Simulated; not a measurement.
# How long does r²SCAN take for NbRh?

The system is a crystal of composition NbRh. A relaxation of the atoms at the r²SCAN level (4 atoms, 10×14×10 k mesh) needed 6.1 min, on 1 thread of an Arm Neoverse V1. Every run below took under ten minutes.

Starting cell: 4 atoms, space group Pmma, edges of 4.510, 2.813 and 4.808 Å, angles of 90°, 15.25 Å³ per atom. Relaxations of the atoms, run with an electronic-structure code. Settings: no spin polarisation.

| Method | Basis | k mesh | Gap (eV) | Wall time | Hardware |
| --- | --- | --- | --- | --- | --- |
| PBE | PAW, 420 eV | 5×7×5 | none | 9.1 s | 2 threads, Arm Neoverse V2 |
| PBEsol | PAW, 420 eV | 10×14×10 | none | 94 s | 1 thread, virtual AMD Turin (Zen 5) |
| r²SCAN | PAW, 500 eV | 10×14×10 | none | 6.1 min | 1 thread, Arm Neoverse V1 |

No ratio to PBE is drawn for r²SCAN, since the runs differ in hardware and settings.

The r²SCAN run was launched with `dft run input.yaml --threads 1 --pin off --max-ram 2560MiB --backend cpu --events-out ev --progress --plain --runs-dir out`.

Each time is the wall time of a single run on a host shared with other jobs, which makes it rough. The program was a development build of December 2026, and later builds may differ in speed. Results belong to these settings; their convergence is not shown here.
